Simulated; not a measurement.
# CH7SiSn at 4 levels of theory: results, times and hardware

CH7SiSn (SMILES C[SiH2][SnH2]) has 10 atoms, and is taken here as neutral and with spin multiplicity 2. A run at the CCSD(T)/def2-SVP level (93 basis functions) took 13 s, on 2 threads of an Intel Xeon Platinum 8488C (Sapphire Rapids). Every run below took under a minute.

Neighbour distances include: Sn–Si 2.58 Å, Si–C 1.89 Å, Sn–H 1.73 Å, Si–H 1.50 Å. Single points, computed with an electronic-structure code. Settings: unrestricted; core potential. Hardware for each run: 2 threads of an Intel Xeon Platinum 8488C (Sapphire Rapids).
- PBE0 (def2-TZVPD, 199 functions; also forces): 7.5 s; energy −545.92944 hartree, dipole 1.07 D
- MP2 (def2-TZVPP, 221 functions; 10 frozen orbitals): 5.7 s; energy −544.85361 hartree, correlation energy −0.62327 hartree
- CCSD(T) (def2-SVP, 93 functions; 10 frozen orbitals): 13 s; energy −544.49189 hartree, correlation energy −0.41687 hartree

No ratio to PBE0/def2-TZVPD is drawn for MP2/def2-TZVPP or CCSD(T)/def2-SVP, since the runs differ in settings.

Another geometry was used too. Neighbour distances include: Sn–Si 2.65 Å, Si–C 1.89 Å, Sn–H 1.77 Å, Si–H 1.46 Å. Single point, run with an electronic-structure code. Settings: def2-SVP (93 functions); unrestricted; no search from other starts; core potential. r²SCAN-D4 took 2.6 s on 2 threads of an Intel Xeon Platinum 8488C (Sapphire Rapids). Result: energy −545.96280 hartree.

The CCSD(T)/def2-SVP run was launched with `dft run input.yaml --threads 2 --pin off --max-ram 4350MiB --events-out events.jsonl --progress --plain --runs-dir runs`.

Each time is the wall time of a single run on a shared host, where other jobs can slow it. The program was a development build of December 2026, and later builds may differ in speed. Unless noted, its times include a search for a lower state from other starts. The results hold for the settings shown, and need not be converged.
